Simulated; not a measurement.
# The cost of calculations on TaH4O4Cl

TaH4O4Cl (SMILES [OH][Ta]([OH])([OH])([OH])[Cl]) has 10 atoms, and is taken here as neutral and with spin multiplicity 1. A run at the CCSD(T)/def2-TZVPP level (278 basis functions) finished in 19 s, on one NVIDIA H100 GPU and 2 threads of an AMD EPYC 7R13 (Zen 3). Every run below took under a minute.

Neighbour distances: Ta–Cl 2.40 Å, Ta–O 1.89 to 1.92 Å, O–H 0.96 Å. Single points, run with an electronic-structure code. Settings: core potential. Hardware for each run: one NVIDIA H100 GPU and 2 threads of an AMD EPYC 7R13 (Zen 3).

| Method | Basis | Energy (hartree) | Correlation energy (hartree) | HOMO–LUMO gap (eV) | Dipole (D) | Wall time | Notes |
| --- | --- | --- | --- | --- | --- | --- | --- |
| PBE-D4 | def2-TZVPP (278 functions) | −820.52146 | – | 4.72 | 2.04 | 17 s | also forces |
| r²SCAN-D4 | def2-TZVPP (278 functions) | −820.84744 | – | 5.23 | 2.10 | 13 s | also forces |
| B3LYP-D4 | def2-TZVPP (278 functions) | −821.02811 | – | 6.51 | 2.06 | 18 s | also forces |
| PBE0-D4 | def2-TZVPP (278 functions) | −820.49935 | – | 7.03 | – | 17 s |  |
| ωB97X-V | def2-TZVPP (278 functions) | −820.77454 | – | 11.68 | – | 19 s |  |
| B2PLYP | def2-TZVPP (278 functions) | −820.55214 | – | – | – | 16 s | 9 frozen orbitals |
| MP2 | def2-QZVPP (499 functions) | −819.86531 | −1.72060 | – | – | 16 s | 9 frozen orbitals |
| CCSD(T) | def2-TZVPP (278 functions) | −819.75424 | −1.63695 | – | – | 19 s | 9 frozen orbitals |

No ratio to PBE-D4/def2-TZVPP is drawn for the higher levels, because of different settings or a GPU on a shared host. A busy host probably lengthened these runs.

Another geometry was used too. Neighbour distances: Ta–Cl 2.45 Å, Ta–O 1.86 to 1.90 Å, O–H 0.95 to 0.96 Å. Single points, run with an electronic-structure code. Settings: def2-TZVPP (278 functions); core potential. Each run used 4 threads of an Arm Neoverse V2.

| Method | Energy (hartree) | Correlation energy (hartree) | HOMO–LUMO gap (eV) | Wall time | Notes |
| --- | --- | --- | --- | --- | --- |
| revPBE-D4 | −820.87691 | – | 4.62 | 3.2 s |  |
| RPA@PBE | −820.37113 | −2.35370 | – | 9.5 s | 9 frozen orbitals |

At the same numerical settings on the same kind of machine, RPA@PBE took about 3.0 times as long as revPBE-D4.

The CCSD(T)/def2-TZVPP run was launched with `dft run in.yaml --threads 2 --pin off --events-out ev --progress --plain --max-ram 32768MiB --backend cuda --devices 0, --max-vram 18GiB`.

Times are wall-clock times, each measured once on a shared host, where other jobs can slow it. Other jobs may have used the GPU too. The times of the program are those of a development build of December 2026. Unless noted, its times include a search for a lower state from other starts. The results hold for the settings shown, and need not be converged.
